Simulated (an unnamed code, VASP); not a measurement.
# The cost of calculations on Rb2PdP2

The system is a crystal of composition Rb2PdP2. A relaxation of cell and atoms at the r²SCAN+rVV10 level (10 atoms, 6×6×2 k mesh) needed 4.3 min in the unnamed code, on 2 threads of an AMD EPYC 7R13 (Zen 3).

Starting cell: 10 atoms, space group C2/m, edges of 6.578, 6.578 and 11.302 Å, angles of 86°, 86° and 37.6°, 29.73 Å³ per atom. Relaxation of cell and atoms, run with the unnamed code. Further output: fields on a grid. Settings: plane waves to 500 eV with PAW; a 6×6×2 k mesh; no spin polarisation. r²SCAN+rVV10 took 4.3 min on 2 threads of an AMD EPYC 7R13 (Zen 3). Result: relaxed volume 29.98 Å³/atom, no gap.

The cell is the same as at the start above. Single point with forces and stress, computed with VASP 6.6.1. Settings: plane waves to 500 eV with PAW (P, Pd, Rb_sv); a 6×6×2 k mesh; no spin polarisation; PBEsol. Result: no gap, pressure 0.0 GPa, largest force 0.019 eV/Å.

The r²SCAN+rVV10 run was launched with `dft run input.yaml --threads 2 --pin off --max-ram 18432MiB --backend cpu --events-out ev --progress --plain --runs-dir out`.

Each time is the wall time of a single run on a host shared with other jobs, which makes it rough. The unnamed code was a development build of December 2026, and later builds may differ in speed. The results hold for the settings shown, and need not be converged.
